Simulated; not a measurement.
# How long does CCSD(T) take for CFGeS?

CFGeS (SMILES [F][Ge]#[C][S]) has 4 atoms, and is taken here as neutral and with spin multiplicity 2. A run at the CCSD(T)/def2-SVP level (78 basis functions) needed 20 s, on 1 thread of an Arm Neoverse V2. Every run below took under a minute.

Neighbour distances: Ge–F 1.80 Å, Ge–C 1.99 Å, C–S 1.57 Å. Single points, computed with an electronic-structure code. Settings: unrestricted. Each run used 1 thread of an Arm Neoverse V2.
- PBE0 (def2-TZVPD, 177 functions; also forces): 16 s; energy −2612.64082 hartree, dipole 2.32 D
- MP2 (def2-TZVPP, 152 functions; 16 frozen orbitals): 30 s; energy −2611.00965 hartree, correlation energy −0.76620 hartree
- CCSD(T) (def2-SVP, 78 functions; 16 frozen orbitals): 20 s; energy −2610.33445 hartree, correlation energy −0.67147 hartree

No ratio to PBE0/def2-TZVPD is drawn for MP2/def2-TZVPP or CCSD(T)/def2-SVP, since the runs differ in settings. ⟨S²⟩ of the unrestricted determinant reaches 0.95, against 0.75 for a pure spin state.

Another geometry was used too. Neighbour distances: Ge–F 1.82 Å, Ge–C 1.96 Å, C–S 1.56 Å. Single point, run with an electronic-structure code. Settings: def2-SVP (78 functions); unrestricted; no search from other starts. r²SCAN-D4 took 3.9 s on 1 thread of an Arm Neoverse V2. Result: energy −2612.52046 hartree.

The CCSD(T)/def2-SVP run was launched with `dft run input.yaml --threads 1 --pin off --max-ram 2610MiB --events-out events.jsonl --progress --plain --runs-dir runs`.

Each time is the wall time of a single run on a host shared with other jobs, which makes it rough. The times of the program are those of a development build of December 2026. Unless noted, its times include a search for a lower state from other starts. The results hold for the settings shown, and need not be converged.
